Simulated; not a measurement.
# What PBEsol and r²SCAN cost for Lu3ScAs4

The system is a crystal of composition Lu3ScAs4. A relaxation of cell and atoms at the r²SCAN+rVV10 level (8 atoms, 8×8×8 k mesh) needed 4.9 min, on 4 threads of an Arm Neoverse V2.

Starting cell: 8 atoms, space group R-3m, edges of 12.996 Å, angles of 17.4°, 21.50 Å³ per atom. Relaxation of cell and atoms, run with an electronic-structure code. Further output: fields on a grid. Settings: plane waves to 500 eV with PAW; an 8×8×8 k mesh; no spin polarisation. r²SCAN+rVV10 took 4.9 min on 4 threads of an Arm Neoverse V2. Result: relaxed volume 22.01 Å³/atom, no gap.

Starting cell: 8 atoms, space group P1, edges of 12.999, 12.968 and 12.868 Å, angles of 17.3°, 17.5° and 17.3°, 21.02 Å³ per atom. Relaxation of cell and atoms, computed with an electronic-structure code. Further output: fields on a grid. Settings: plane waves to 420 eV with PAW; a 6×6×6 k mesh; no spin polarisation. PBEsol took 7.3 min on 4 threads of an Arm Neoverse V2. Result: relaxed volume 21.50 Å³/atom, no gap.

The r²SCAN+rVV10 run was launched with `dft run input.yaml --threads 4 --pin off --max-ram 4608MiB --backend cpu --events-out ev --progress --plain --runs-dir out`.

Times are wall-clock times, each measured once on a host shared with other jobs, which makes it rough. The program was a development build of December 2026, and later builds may differ in speed. The results hold for the settings shown, and need not be converged.
